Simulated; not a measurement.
How long does PBE0 take for C5H16OSiSn?

C5H16OSiSn has 24 atoms, and is taken here as neutral and with spin multiplicity 3, which need not be its ground state. A run at the PBE0-D4/def2-TZVP level (369 basis functions) needed 14 s, on one NVIDIA H100 GPU and 2 threads of an AMD EPYC 7R13 (Zen 3). Every run below took under a minute.

Neighbour distances include: Sn–O 2.02 Å, Sn–C 2.16 Å, Si–O 1.68 Å, Si–C 1.89 to 1.90 Å. Single points, run with an electronic-structure code. Settings: def2-TZVP (369 functions); unrestricted; no search from other starts; core potential. Each one ran with one NVIDIA H100 GPU and 2 threads of an AMD EPYC 7R13 (Zen 3).

Method     Energy (hartree)  Wall time  Notes
PBE-D4     −778.69413        7.0 s      started from an earlier run
r²SCAN-D4  −779.09103        8.5 s      started from an earlier run
PBE0-D4    −778.75153        14 s

No ratio to PBE-D4 is drawn for r²SCAN-D4 or PBE0-D4, because of different settings or a start from an earlier run.

The PBE0-D4 run was launched with:
    dft run in.yaml --threads 2 --pin off --events-out ev --progress --plain --max-ram 32768MiB --backend cuda --devices 0, --max-vram 18GiB

Each time is the wall time of a single run on a host shared with other jobs, which makes it rough. Other jobs may have used the GPU too. The program was a development build of December 2026, and later builds may differ in speed. The results hold for the settings shown, and need not be converged.
